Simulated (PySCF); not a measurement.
CH3I3OZr at 9 levels of theory: results, times and hardware

CH3I3OZr has 9 atoms, and is taken here as neutral and with spin multiplicity 1. A run at the CCSD(T)/def2-SVP level (152 basis functions) finished in 7.8 min in PySCF, on 4 threads of an Intel Xeon 6975P-C (Granite Rapids). Every run below took under ten minutes.

Neighbour distances: Zr–I 2.71 Å, Zr–O 1.86 Å, C–O 1.40 Å, C–H 1.09 Å. Single points, computed with PySCF 2.14.0. Settings: density fitting; core potential. Each run used 4 threads of an Intel Xeon 6975P-C (Granite Rapids).

Method     Basis                       Energy (hartree)  Correlation energy (hartree)  HOMO–LUMO gap (eV)  Dipole (D)  Wall time  Notes
PBE-D4     def2-TZVPP (310 functions)  −1055.50409       –                             3.50                3.25        65 s
SVWN5      def2-TZVPP (310 functions)  −1053.42545       –                             3.46                3.33        46 s
r²SCAN-D4  def2-TZVPP (310 functions)  −1055.96952       –                             3.89                3.32        65 s
B3LYP-D4   def2-TZVPP (310 functions)  −1055.97169       –                             4.83                3.25        18 s
PBE0-D4    def2-TZVPP (310 functions)  −1055.55856       –                             5.23                3.26        20 s
ωB97M-V    def2-TZVPP (310 functions)  −1055.46577       –                             9.07                3.36        1.9 min
PBE-QIDH   def2-TZVPP (310 functions)  −1055.02461       –                             –                   –           33 s       14 frozen orbitals
MP2        def2-TZVPP (310 functions)  −1053.59016       −2.25521                      –                   –           14 s       14 frozen orbitals
CCSD(T)    def2-SVP (152 functions)    −1052.14952       −0.99295                      –                   –           7.8 min    14 frozen orbitals

At the same numerical settings on the same kind of machine, ωB97M-V/def2-TZVPP took about 1.8 times as long as PBE-D4/def2-TZVPP, PBE-QIDH/def2-TZVPP about 0.51 times and MP2/def2-TZVPP about 0.21 times. A ratio under one can come from fewer iterations or a quieter host. No ratio to PBE-D4/def2-TZVPP is drawn for CCSD(T)/def2-SVP, since the runs differ in settings.

The CCSD(T)/def2-SVP run was launched with:
    python input.py

Each time is the wall time of a single run on a host shared with other jobs, which makes it rough. Results belong to these settings; their convergence is not shown here.
